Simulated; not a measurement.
# The cost of calculations on InGaH2F

InGaH2F has 5 atoms, and is taken here with a charge of +1 and with spin multiplicity 1. A run at the CCSD(T)/def2-TZVPP level (157 basis functions) needed 3.6 min, on 1 thread of an AMD EPYC (Zen 3). Every run below took under five minutes.

Neighbour distances: In–F 2.27 Å, Ga–F 1.87 Å, Ga–H 1.54 Å. Single points, run with an electronic-structure code. Settings: core potential. Each one ran with 1 thread of an AMD EPYC (Zen 3).
- PBE0 (def2-TZVPD, 168 functions; also forces): 20 s; energy −2215.56773 hartree, HOMO–LUMO gap 7.15 eV
- CCSD(T) (def2-TZVPP, 157 functions; 14 frozen orbitals): 3.6 min; energy −2213.73403 hartree, correlation energy −0.75199 hartree

No cost ratio is given, since the runs differ in settings.

The CCSD(T)/def2-TZVPP run was launched with `dft run input.yaml --threads 1 --pin off --max-ram 2610MiB --events-out events.jsonl --progress --plain --runs-dir runs`.

Each time is the wall time of a single run on a shared host, where other jobs can slow it. The times of the program are those of a development build of December 2026. Unless noted, its times include a search for a lower state from other starts. Results belong to these settings; their convergence is not shown here.
